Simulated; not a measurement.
# AlSiNH3F: results and run times by method

AlSiNH3F (SMILES [F][AlH-]1[NH+]=[SiH]1) has 7 atoms, and is taken here as neutral and with spin multiplicity 1. A run at the r²SCAN-D4/def2-SVP level (79 basis functions) finished in 3.6 s, on 1 thread of an AMD EPYC (Zen 3). Every run below took under ten seconds.

Neighbour distances include: Al–Si 2.44 Å, Al–F 1.65 Å, Si–N 1.71 Å, Al–N 1.86 Å. Single points, computed with an electronic-structure code. Each run used 1 thread of an AMD EPYC (Zen 3).
- r²SCAN-D4 (def2-SVP, 79 functions; no search from other starts): 3.6 s; energy −687.97545 hartree, HOMO–LUMO gap 3.66 eV
- HF (STO-3G, 31 functions): 0.47 s; energy −678.14901 hartree

No cost ratio is given, since the runs differ in settings.

The r²SCAN-D4/def2-SVP run was launched with `dft run input.yaml --threads 1 --pin off --max-ram 2610MiB --events-out events.jsonl --progress --plain --runs-dir runs`.

Each time is the wall time of a single run on a shared host, where other jobs can slow it. The program was a development build of December 2026, and later builds may differ in speed. Unless noted, its times include a search for a lower state from other starts. Results belong to these settings; their convergence is not shown here.
